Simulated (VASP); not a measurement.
# Mg3C2O7 at 2 levels of theory: results, times and hardware

The system is a periodic cell of composition Mg3C2O7. A run at the r²SCAN level (24 atoms, 4×4×4 k mesh) took 26 min in VASP, with 1 MPI rank on an AMD EPYC 9R14 (Zen 4).

Cell: 24 atoms, space group I-42m, edges of 7.511 Å, angles of 107.1°, 107.1° and 114.3°, 13.52 Å³ per atom. Single points with forces, stress and field gradients, run with VASP 6.6.1. Settings: a 4×4×4 k mesh; no spin polarisation.
- PBE (plane waves to 520 eV with PAW (C, Mg, O)): 11 min with 1 MPI rank on an Intel Xeon Platinum 8375C (Ice Lake); gap 3.88 eV, pressure −0.3 GPa, largest force 0.090 eV/Å
- r²SCAN (plane waves to 580 eV with PAW (C, Mg, O)): 26 min with 1 MPI rank on an AMD EPYC 9R14 (Zen 4); gap 4.36 eV, pressure −4.1 GPa, largest force 0.343 eV/Å

No cost ratio is given, since the runs differ in hardware and settings. The time of r²SCAN includes a first step with PBE, which took 6.1 min.

Each step of the r²SCAN run was launched with `mpirun -np 1 vasp_std > vasp.out`.

Each time is the wall time of a single run on a host shared with other jobs, which makes it rough. Gaps are read on the k mesh, which can miss the band edges. Results belong to these settings; their convergence is not shown here.
